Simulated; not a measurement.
Timings for C3H9FSSi2: r²SCAN, CCSD(T) and more

C3H9FSSi2 has 16 atoms, and is taken here as neutral and with spin multiplicity 1. A run at the CCSD(T)/def2-SVP level (155 basis functions) took 34 s, on 4 threads of an Arm Neoverse V1. Every run below took under a minute.

Neighbour distances include: Si–S 2.14 Å, Si–Si 2.63 Å, Si–F 1.64 Å, C–S 1.83 Å. Single points, computed with an electronic-structure code. Each one ran with 4 threads of an Arm Neoverse V1.

Method   Basis                       Energy (hartree)  Correlation energy (hartree)  Wall time  Notes
MP2      def2-TZVPP (376 functions)  −1195.09518       −1.18439                      12 s       19 frozen orbitals
CCSD(T)  def2-SVP (155 functions)    −1194.33296       −1.03312                      34 s       19 frozen orbitals

No cost ratio is given, since the runs differ in settings.

Another geometry was used too. Neighbour distances include: Si–S 2.15 Å, Si–Si 2.73 Å, Si–F 1.61 Å, C–S 1.82 Å. Single point, computed with an electronic-structure code. Settings: def2-SVP (155 functions); no search from other starts. r²SCAN-D4 took 2.4 s on 4 threads of an Arm Neoverse V1. Result: energy −1196.18839 hartree.

The CCSD(T)/def2-SVP run was launched with:
    dft run input.yaml --threads 4 --pin off --max-ram 7830MiB --events-out events.jsonl --progress --plain --runs-dir runs

Times are wall-clock times, each measured once on a host shared with other jobs, which makes it rough. The program was a development build of December 2026, and later builds may differ in speed. Unless noted, its times include a search for a lower state from other starts. Results belong to these settings; their convergence is not shown here.
